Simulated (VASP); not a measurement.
# How long does r²SCAN take for SiC?

The system is a periodic cell of composition SiC. A run at the r²SCAN level (24 atoms, 4×4×2 k mesh) needed 8.0 min in VASP, with 1 MPI rank on an Intel Xeon 6975P-C (Granite Rapids).

Cell: 24 atoms, space group P1, edges of 5.245, 5.245 and 7.867 Å, angles of 90°, 9.02 Å³ per atom. Single point with forces and stress, run with VASP 6.6.1. Settings: plane waves to 520 eV with PAW (C, Si); a 4×4×2 k mesh; no spin polarisation. r²SCAN took 8.0 min with 1 MPI rank on an Intel Xeon 6975P-C (Granite Rapids). Result: no gap, pressure 1.9 GPa, largest force 2.270 eV/Å.

The forces show that the atoms are well away from equilibrium. The time of r²SCAN includes a first step with PBE, which took 2.4 min.

Another cell: 24 atoms, space group P1, edges of 5.240, 5.240 and 7.860 Å, angles of 90°, 8.99 Å³ per atom. Single point with forces, stress and fields on a grid, run with VASP 6.6.1. Settings: plane waves to 520 eV with PAW (C, Si); a 4×4×2 k mesh; no spin polarisation. PBE took 12 min with 1 MPI rank on an Intel Xeon Platinum 8259CL (Cascade Lake). Result: no gap, pressure 20.6 GPa, largest force 6.196 eV/Å.

The forces show that the atoms are well away from equilibrium.

Each step of the r²SCAN run was launched with `mpirun -np 1 vasp_std > vasp.out`.

Times are wall-clock times, each measured once on a shared host, where other jobs can slow it. Results belong to these settings; their convergence is not shown here.
